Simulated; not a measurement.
# Timings for C3H9ClOSi2: r²SCAN, CCSD(T) and more

C3H9ClOSi2 (SMILES C[SiH]1O[SiH2]CC1Cl) has 16 atoms, and is taken here as neutral and with spin multiplicity 1. A run at the CCSD(T)/def2-SVP level (155 basis functions) finished in 56 s, on 4 threads of an Arm Neoverse N1. Every run below took under a minute.

Neighbour distances include: C–Cl 1.82 Å, Si–O 1.68 to 1.69 Å, Si–C 1.86 to 1.91 Å, C–C 1.53 Å. Single points, computed with an electronic-structure code. Hardware for each run: 4 threads of an Arm Neoverse N1.

| Method | Basis | Energy (hartree) | Correlation energy (hartree) | Wall time | Notes |
| --- | --- | --- | --- | --- | --- |
| MP2 | def2-TZVPP (376 functions) | −1232.47973 | −1.17960 | 20 s | 19 frozen orbitals |
| CCSD(T) | def2-SVP (155 functions) | −1231.73565 | −1.03430 | 56 s | 19 frozen orbitals |

No cost ratio is given, since the runs differ in settings.

Another geometry was used too. Neighbour distances include: C–Cl 1.79 Å, Si–O 1.64 Å, Si–C 1.89 to 1.93 Å, C–C 1.53 Å. Single point, computed with an electronic-structure code. Settings: def2-SVP (155 functions); no search from other starts. r²SCAN-D4 took 4.2 s on 4 threads of an Arm Neoverse N1. Result: energy −1233.57772 hartree.

The CCSD(T)/def2-SVP run was launched with `dft run input.yaml --threads 4 --pin off --max-ram 7830MiB --events-out events.jsonl --progress --plain --runs-dir runs`.

Each time is the wall time of a single run on a shared host, where other jobs can slow it. The times of the program are those of a development build of December 2026. Unless noted, its times include a search for a lower state from other starts. The results hold for the settings shown, and need not be converged.
